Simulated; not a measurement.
# Timings for C3HF2NO: r²SCAN, CCSD(T) and more

C3HF2NO (SMILES Fc1cnc(F)o1) has 8 atoms, and is taken here as neutral and with spin multiplicity 1. A run at the CCSD(T)/def2-SVP level (103 basis functions) finished in 25 s, on 2 threads of an Intel Xeon at 2.5 GHz (Skylake/Cascade Lake).

Neighbour distances include: C–F 1.30 Å, C–O 1.35 to 1.36 Å, C–N 1.28 to 1.40 Å, C–C 1.36 Å. Single points, run with an electronic-structure code. Each one ran with 2 threads of an Intel Xeon at 2.5 GHz (Skylake/Cascade Lake).

| Method | Basis | Energy (hartree) | Correlation energy (hartree) | Wall time | Notes |
| --- | --- | --- | --- | --- | --- |
| MP2 | def2-TZVPP (231 functions) | −443.88286 | −1.37253 | 17 s | 7 frozen orbitals |
| CCSD(T) | def2-SVP (103 functions) | −443.10820 | −1.13386 | 25 s | 7 frozen orbitals |

No ratio is drawn from the two times, since the runs differ in settings.

Another geometry was used too. Neighbour distances include: C–F 1.30 to 1.31 Å, C–O 1.34 to 1.35 Å, C–N 1.28 to 1.37 Å, C–C 1.35 Å. Single point, computed with an electronic-structure code. Settings: def2-SVP (103 functions); no search from other starts. r²SCAN-D4 took 1.3 s on 2 threads of an Intel Xeon at 2.7 GHz. Result: energy −443.99052 hartree.

The CCSD(T)/def2-SVP run was launched with `dft run input.yaml --threads 2 --pin off --max-ram 5220MiB --events-out events.jsonl --progress --plain --runs-dir runs`.

Times are wall-clock times, each measured once on a shared host, where other jobs can slow it. The program was a development build of December 2026, and later builds may differ in speed. Unless noted, its times include a search for a lower state from other starts. Results belong to these settings; their convergence is not shown here.
